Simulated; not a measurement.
# Timings for C6H5FOS: r²SCAN, CCSD(T) and more

C6H5FOS (SMILES CC(=O)c1cc(F)cs1) has 14 atoms, and is taken here as neutral and with spin multiplicity 1. A run at the CCSD(T)/def2-SVP level (155 basis functions) took 61 s, on 4 threads of an Arm Neoverse V1.

Neighbour distances include: C–S 1.72 to 1.75 Å, C–F 1.34 Å, C–O 1.23 Å, C–C 1.39 to 1.52 Å. Single points, run with an electronic-structure code. Hardware for each run: 4 threads of an Arm Neoverse V1.
- MP2 (def2-TZVPP, 360 functions; 13 frozen orbitals): 16 s; energy −803.69818 hartree, correlation energy −1.60506 hartree
- CCSD(T) (def2-SVP, 155 functions; 13 frozen orbitals): 61 s; energy −802.86173 hartree, correlation energy −1.38040 hartree

No cost ratio is given, since the runs differ in settings.

Another geometry was used too. Neighbour distances include: C–S 1.71 to 1.74 Å, C–F 1.34 Å, C–O 1.21 Å, C–C 1.36 to 1.51 Å. Single point, run with an electronic-structure code. Settings: def2-SVP (155 functions); no search from other starts. r²SCAN-D4 took 2.6 s on 4 threads of an Arm Neoverse V1. Result: energy −804.22708 hartree.

The CCSD(T)/def2-SVP run was launched with `dft run input.yaml --threads 4 --pin off --max-ram 7830MiB --events-out events.jsonl --progress --plain --runs-dir runs`.

Times are wall-clock times, each measured once on a host shared with other jobs, which makes it rough. The program was a development build of December 2026, and later builds may differ in speed. Unless noted, its times include a search for a lower state from other starts. Results belong to these settings; their convergence is not shown here.
